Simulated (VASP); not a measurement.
# GaGe2 at 2 levels of theory: results, times and hardware

The system is a crystal of composition GaGe2. A run at the r²SCAN level (3 atoms, 6×6×4 k mesh) needed 40 s in VASP, with 1 MPI rank on an Intel Xeon 6975P-C (Granite Rapids). Every run below took under ten minutes.

Cell: 3 atoms, space group P6/mmm, edges of 4.248, 4.248 and 4.170 Å, angles of 90°, 90° and 120°, 21.72 Å³ per atom. Single point with forces, stress and fields on a grid, run with VASP 6.6.1. Settings: plane waves to 520 eV with PAW (Ga_d, Ge_d); a 6×6×4 k mesh; no spin polarisation. r²SCAN took 40 s with 1 MPI rank on an Intel Xeon 6975P-C (Granite Rapids). Result: no gap, pressure 0.0 GPa.

The time of r²SCAN includes a first step with PBE, which took 9.9 s.

Starting cell: 3 atoms, space group P6/mmm, edges of 3.761, 3.761 and 4.061 Å, angles of 90°, 90° and 120°, 16.58 Å³ per atom. Relaxation of cell and atoms, run with VASP 6.6.1. Settings: plane waves to 600 eV with PAW (Ga_d, Ge_d); a 6×6×4 k mesh; no spin polarisation. r²SCAN took 5.2 min with 1 MPI rank on an Intel Xeon 6975P-C (Granite Rapids). Result: relaxed volume 21.62 Å³/atom, no gap.

The time of r²SCAN includes a first step with PBE, which took 10 s.

Another cell: 3 atoms, space group P6/mmm, edges of 4.324, 4.324 and 2.924 Å, angles of 90°, 90° and 120°, 15.79 Å³ per atom. Single point with forces, stress and populations, run with VASP 6.6.1. Settings: plane waves to 500 eV with PAW (Ga_d, Ge_d); a 6×6×5 k mesh; noncollinear spin. PBE+SOC took 68 s with 1 MPI rank on an Intel Xeon. Result: pressure 20.1 GPa.

Each step of the r²SCAN (single point) run was launched with `mpirun -np 1 vasp_std > vasp.out`.

Times are wall-clock times, each measured once on a host shared with other jobs, which makes it rough. Results belong to these settings; their convergence is not shown here.
